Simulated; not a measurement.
How long does r²SCAN take for BNH3ClF?

BNH3ClF has 7 atoms, and is taken here as neutral and with spin multiplicity 2. A geometry optimisation at the r²SCAN-D4/def2-SVP level (75 basis functions) took 1.7 min, on 2 threads of an Arm Neoverse N1. Every run below took under five minutes.

Neighbour distances at the start: B–F 1.32 Å, B–N 1.38 Å, Cl–H 1.34 Å, N–H 1.01 to 1.02 Å. No bond of normal length joins BNH2F and HCl, which come within 2.38 Å. Geometry optimisation, computed with an electronic-structure code. Settings: def2-SVP (75 functions); unrestricted. r²SCAN-D4 took 1.7 min on 2 threads of an Arm Neoverse N1. Result: energy −641.09385 hartree, dipole 3.31 D.

Neighbour distances at the start: B–F 1.33 Å, B–N 1.39 Å, Cl–H 1.35 Å, N–H 1.02 Å. No bond of normal length joins BNH2F and HCl, which come within 2.38 Å. Geometry optimisation, run with an electronic-structure code. Settings: 6-31G* (70 functions); unrestricted. PBE-D4 took 22 s on 2 threads of an Arm Neoverse V2. Result: energy −641.07792 hartree, dipole 4.00 D.

The r²SCAN-D4/def2-SVP run was launched with:
    dft run input.yaml --threads 2 --pin off --max-ram 3072MiB --backend cpu --events-out ev --progress --plain --runs-dir out

Each time is the wall time of a single run on a host shared with other jobs, which makes it rough. The program was a development build of December 2026, and later builds may differ in speed. Unless noted, its times include a search for a lower state from other starts. Results belong to these settings; their convergence is not shown here.
